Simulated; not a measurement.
# Timings for C5H12AsCu: PBE, MP2 and more

C5H12AsCu has 19 atoms, and is taken here as neutral and with spin multiplicity 3, which need not be its ground state. A run at the MP2/def2-TZVP level (320 basis functions) finished in 7.5 s, on 4 threads of an AMD EPYC 9R45 (Zen 5), building on an earlier run. Every run below took under a minute.

Neighbour distances include: Cu–As 2.29 Å, C–As 1.97 Å, Cu–C 1.88 to 2.18 Å, C–C 1.42 Å. Single points, run with an electronic-structure code. Settings: def2-TZVP (320 functions); unrestricted; no search from other starts; started from an earlier run. Each run used 4 threads of an AMD EPYC 9R45 (Zen 5).
- PBE-D4: 3.6 s; energy −4073.29538 hartree
- r²SCAN-D4: 7.0 s; energy −4074.00292 hartree
- HF: 6.0 s; energy −4069.40926 hartree
- PBE0-D4: 6.5 s; energy −4073.37987 hartree
- PBE-QIDH (23 frozen orbitals): 10 s; energy −4072.71846 hartree
- MP2 (23 frozen orbitals): 7.5 s; energy −4070.97661 hartree, correlation energy −1.56734 hartree

No ratio to PBE-D4 is drawn for the higher levels, because of a start from an earlier run.

The MP2 run was launched with `dft run in.yaml --threads 4 --pin off --events-out ev --progress --plain --max-ram 4787MiB`.

Each time is the wall time of a single run on a host shared with other jobs, which makes it rough. The program was a development build of December 2026, and later builds may differ in speed. The results hold for the settings shown, and need not be converged.
